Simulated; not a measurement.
# Timings for CH3F2Sc: B97M-V and B97

CH3F2Sc has 7 atoms, and is taken here with a charge of +1 and with spin multiplicity 2. A run at the B97/def2-TZVP level (156 basis functions) needed 9.5 s, on 4 threads of an Arm Neoverse V2. Every run below took under a minute.

Neighbour distances: Sc–F 1.84 Å, Sc–C 2.18 Å, C–H 1.10 Å. Single points, run with an electronic-structure code. Settings: restricted open-shell. Each one ran with 4 threads of an Arm Neoverse V2.
- B97M-V (def2-SVP, 88 functions; also forces): 12 s; energy −999.55032 hartree
- B97 (def2-TZVP, 156 functions): 9.5 s; energy −1000.05093 hartree

No ratio is drawn from the two times, since the runs differ in settings.

The B97/def2-TZVP run was launched with `dft run in.yaml --threads 4 --pin off --events-out ev --progress --plain --max-ram 10444MiB`.

Each time is the wall time of a single run on a shared host, where other jobs can slow it. The program was a development build of December 2026, and later builds may differ in speed. Unless noted, its times include a search for a lower state from other starts. The results hold for the settings shown, and need not be converged.
